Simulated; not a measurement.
The cost of calculations on PbTeF6

The system is a periodic cell of composition PbTeF6. A relaxation of cell and atoms at the r²SCAN+rVV10 level (8 atoms, 4×6×4 k mesh) finished in 69 s, on 4 threads of an Arm Neoverse V1.

Starting cell: 8 atoms, edges of 6.377, 6.376 and 6.397 Å, angles of 60.1°, 90° and 60°, 23.03 Å³ per atom. Relaxation of cell and atoms, computed with an electronic-structure code. Further output: fields on a grid. Settings: plane waves to 500 eV with PAW; a 4×6×4 k mesh; no spin polarisation. r²SCAN+rVV10 took 69 s on 4 threads of an Arm Neoverse V1. Result: relaxed volume 22.98 Å³/atom, gap 2.81 eV.

Starting cell: 8 atoms, space group P1, edges of 6.343, 6.377 and 6.406 Å, angles of 61°, 90.7° and 59.6°, 22.97 Å³ per atom. Relaxation of cell and atoms, computed with an electronic-structure code. Settings: plane waves to 420 eV with PAW; a 4×4×4 k mesh; no spin polarisation. PBEsol took 2.4 min on 4 threads of an Arm Neoverse V1. Result: relaxed volume 22.44 Å³/atom, gap 4.00 eV.

The r²SCAN+rVV10 run was launched with:
    dft run input.yaml --threads 4 --pin off --max-ram 4608MiB --backend cpu --events-out ev --progress --plain --runs-dir out

Each time is the wall time of a single run on a shared host, where other jobs can slow it. The times of the program are those of a development build of December 2026. Gaps are read on the k mesh, which can miss the band edges. Results belong to these settings; their convergence is not shown here.
